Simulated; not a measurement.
# The cost of calculations on Ge3

Ge3 has 3 atoms, and is taken here as neutral and with spin multiplicity 5, which need not be its ground state. A run at the RPA@PBE/def2-TZVP level (144 basis functions) finished in 5.0 s, on 2 threads of an Intel Xeon Platinum 8488C (Sapphire Rapids), building on an earlier run.

Neighbour distances: Ge–Ge 2.55 to 2.92 Å. Single points, run with an electronic-structure code. Settings: def2-TZVP (144 functions); unrestricted; no search from other starts; started from an earlier run. Hardware for each run: 2 threads of an Intel Xeon Platinum 8488C (Sapphire Rapids).

| Method | Energy (hartree) | Correlation energy (hartree) | Wall time | Notes |
| --- | --- | --- | --- | --- |
| LDA | −6221.45709 | – | 2.4 s |  |
| PBE-D4 | −6229.99732 | – | 3.9 s |  |
| B97M-V | −6229.73669 | – | 17 s |  |
| r²SCAN-D4 | −6230.89354 | – | 7.5 s |  |
| HF | −6226.03680 | – | 35 s |  |
| B3LYP-D4 | −6231.06491 | – | 11 s |  |
| HSE06-D4 | −6230.14481 | – | 12 s |  |
| PBE0-D4 | −6230.14141 | – | 16 s |  |
| PBE-QIDH | −6229.12791 | – | 27 s | 27 frozen orbitals |
| MP2 | −6226.65525 | −0.61845 | 31 s | 27 frozen orbitals |
| RPA@PBE | −6226.95072 | −0.98688 | 5.0 s | 27 frozen orbitals |

No ratio to PBE-D4 is drawn for the higher levels, because of a start from an earlier run. ⟨S²⟩ of the unrestricted determinant reaches 6.64, against 6.00 for a pure spin state.

The RPA@PBE run was launched with `dft run in.yaml --threads 2 --pin off --events-out ev --progress --plain --max-ram 4352MiB`.

Each time is the wall time of a single run on a host shared with other jobs, which makes it rough. The program was a development build of December 2026, and later builds may differ in speed. Results belong to these settings; their convergence is not shown here.
